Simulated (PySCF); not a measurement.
# How long does PBE0 take for C5H10OS?

C5H10OS (SMILES COC1CCSC1) has 17 atoms, and is taken here as neutral and with spin multiplicity 1. An NMR calculation at the PBE0/pcSseg-1 level (176 basis functions) finished in 50 s in PySCF, on 1 thread of an AMD EPYC. Every run below took under a minute.

Neighbour distances: C–S 1.82 to 1.84 Å, C–O 1.40 Å, C–C 1.52 to 1.53 Å, C–H 1.10 to 1.11 Å. NMR calculation with field gradients, computed with PySCF 2.14.0 (with in-house routines). Settings: pcSseg-1 (176 functions); density fitting; continuum solvent, chloroform. PBE0 took 50 s on 1 thread of an AMD EPYC. Result: mean C shielding 135.2 ppm, mean H shielding 28.47 ppm, HOMO–LUMO gap 7.30 eV.

Another geometry was used too. Neighbour distances: C–S 1.82 to 1.83 Å, C–O 1.41 Å, C–C 1.52 to 1.53 Å, C–H 1.09 to 1.10 Å. NMR calculation, run with PySCF 2.14.0 (with in-house routines). Settings: pcSseg-1 (176 functions); density fitting. BP86 took 44 s on 1 thread of an Intel Xeon Platinum 8259CL (Cascade Lake). Result: mean C shielding 128.5 ppm, mean H shielding 28.65 ppm, HOMO–LUMO gap 4.95 eV.

Each time is the wall time of a single run on a shared host, where other jobs can slow it. The results hold for the settings shown, and need not be converged.
